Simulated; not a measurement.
# What PBE and PBE0 cost for Rb3H4

Rb3H4 has 7 atoms, and is taken here with a charge of −1 and with spin multiplicity 3, which need not be its ground state. A run at the PBE0-D4/def2-TZVPD level (135 basis functions) finished in 4.2 s, on 4 threads of an AMD EPYC 9R45 (Zen 5).

Neighbour distances: Rb–Rb 3.95 to 3.96 Å, Rb–H 2.77 to 2.81 Å. Single points, computed with an electronic-structure code. Settings: def2-TZVPD (135 functions); unrestricted; no search from other starts; core potential. Hardware for each run: 4 threads of an AMD EPYC 9R45 (Zen 5).
- PBE-D4 (started from an earlier run): 1.8 s; energy −74.54906 hartree
- r²SCAN-D4 (started from an earlier run): 5.5 s; energy −74.58611 hartree
- PBE0-D4: 4.2 s; energy −74.53142 hartree

No ratio to PBE-D4 is drawn for r²SCAN-D4 or PBE0-D4, because of different settings or a start from an earlier run. The highest filled level lies above zero in at least one run, where the extra charge is then held only by the finite basis.

The PBE0-D4 run was launched with `dft run in.yaml --threads 4 --pin off --events-out ev --progress --plain --max-ram 3916MiB`.

Each time is the wall time of a single run on a shared host, where other jobs can slow it. The times of the program are those of a development build of December 2026. The results hold for the settings shown, and need not be converged.
